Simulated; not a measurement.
# The cost of calculations on C2H9AlO2Si

C2H9AlO2Si (SMILES C[O][Al]([CH3])[O][SiH3]) has 15 atoms, and is taken here as neutral and with spin multiplicity 1. A run at the CCSD(T)/def2-SVP level (137 basis functions) needed 16 s, on 4 threads of an Arm Neoverse V1. Every run below took under a minute.

Neighbour distances include: Si–O 1.64 Å, Al–O 1.69 to 1.70 Å, Al–C 1.93 Å, C–O 1.39 Å. Single points, run with an electronic-structure code. Each one ran with 4 threads of an Arm Neoverse V1.
- PBE0 (def2-SVPD, 206 functions; also forces): 5.1 s; energy −763.31617 hartree, HOMO–LUMO gap 7.53 eV, dipole 0.28 D
- MP2 (def2-TZVPP, 334 functions; 14 frozen orbitals): 6.3 s; energy −762.86254 hartree, correlation energy −1.02516 hartree
- CCSD(T) (def2-SVP, 137 functions; 14 frozen orbitals): 16 s; energy −762.26546 hartree, correlation energy −0.89765 hartree

No ratio to PBE0/def2-SVPD is drawn for MP2/def2-TZVPP or CCSD(T)/def2-SVP, since the runs differ in settings.

Another geometry was used too. Neighbour distances include: Si–O 1.63 Å, Al–O 1.65 to 1.69 Å, Al–C 1.99 Å, C–O 1.40 Å. Single point, run with an electronic-structure code. Settings: def2-SVP (137 functions); no search from other starts. r²SCAN-D4 took 1.7 s on 4 threads of an Arm Neoverse V1. Result: energy −763.61238 hartree.

The CCSD(T)/def2-SVP run was launched with `dft run input.yaml --threads 4 --pin off --max-ram 7830MiB --events-out events.jsonl --progress --plain --runs-dir runs`.

Each time is the wall time of a single run on a shared host, where other jobs can slow it. The times of the program are those of a development build of December 2026. Unless noted, its times include a search for a lower state from other starts. The results hold for the settings shown, and need not be converged.
